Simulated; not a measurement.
# How long does B2PLYP take for C2H6AlN?

C2H6AlN has 10 atoms, and is taken here with a charge of +1 and with spin multiplicity 2. A run at the B2PLYP/6-31G* level (72 basis functions) took 7.0 s, on 2 threads of an AMD EPYC 7B13 (Zen 3). Every run below took under a minute.

Neighbour distances include: Al–N 1.99 Å, Al–C 1.89 to 1.93 Å, C–N 1.51 Å, C–C 1.54 Å. Single points, computed with an electronic-structure code. Settings: 6-31G* (72 functions); unrestricted. Each run used 2 threads of an AMD EPYC 7B13 (Zen 3).

| Method | Energy (hartree) | Wall time | Notes |
| --- | --- | --- | --- |
| ωB97X-V | −376.56425 | 14 s | density fitting; also forces |
| B2PLYP | −376.36307 | 7.0 s | 8 frozen orbitals |

No ratio is drawn from the two times, since the runs differ in settings.

The B2PLYP run was launched with `dft run in.yaml --threads 2 --pin off --events-out ev --progress --plain --max-ram 4352MiB`.

Each time is the wall time of a single run on a shared host, where other jobs can slow it. The times of the program are those of a development build of December 2026. Unless noted, its times include a search for a lower state from other starts. Results belong to these settings; their convergence is not shown here.
